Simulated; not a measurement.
# The cost of calculations on LiSiNHTe

LiSiNHTe has 5 atoms, and is taken here as neutral and with spin multiplicity 2. A run at the CCSD(T)/def2-SVP level (72 basis functions) finished in 17 s, on 1 thread of an Arm Neoverse V1. Every run below took under a minute.

Neighbour distances include: Si–Te 2.42 Å, Li–Te 2.73 Å, Si–N 1.66 Å, Li–Si 2.57 Å. Single points, computed with an electronic-structure code. Settings: unrestricted; core potential. Each run used 1 thread of an Arm Neoverse V1.
- PBE0 (def2-TZVPD, 165 functions; also forces): 17 s; energy −620.30257 hartree, dipole 4.00 D
- MP2 (def2-TZVPP, 156 functions; 10 frozen orbitals): 14 s; energy −619.32406 hartree, correlation energy −0.80347 hartree
- CCSD(T) (def2-SVP, 72 functions; 10 frozen orbitals): 17 s; energy −618.73572 hartree, correlation energy −0.40386 hartree

No ratio to PBE0/def2-TZVPD is drawn for MP2/def2-TZVPP or CCSD(T)/def2-SVP, since the runs differ in settings.

Another geometry was used too. Neighbour distances include: Si–Te 2.48 Å, Li–Te 2.65 Å, Si–N 1.65 Å, Li–Si 2.71 Å. Single point, run with an electronic-structure code. Settings: def2-SVP (72 functions); unrestricted; no search from other starts; core potential. r²SCAN-D4 took 5.4 s on 1 thread of an Arm Neoverse V1. Result: energy −620.35563 hartree.

The CCSD(T)/def2-SVP run was launched with `dft run input.yaml --threads 1 --pin off --max-ram 2610MiB --events-out events.jsonl --progress --plain --runs-dir runs`.

Each time is the wall time of a single run on a host shared with other jobs, which makes it rough. The program was a development build of December 2026, and later builds may differ in speed. Unless noted, its times include a search for a lower state from other starts. The results hold for the settings shown, and need not be converged.
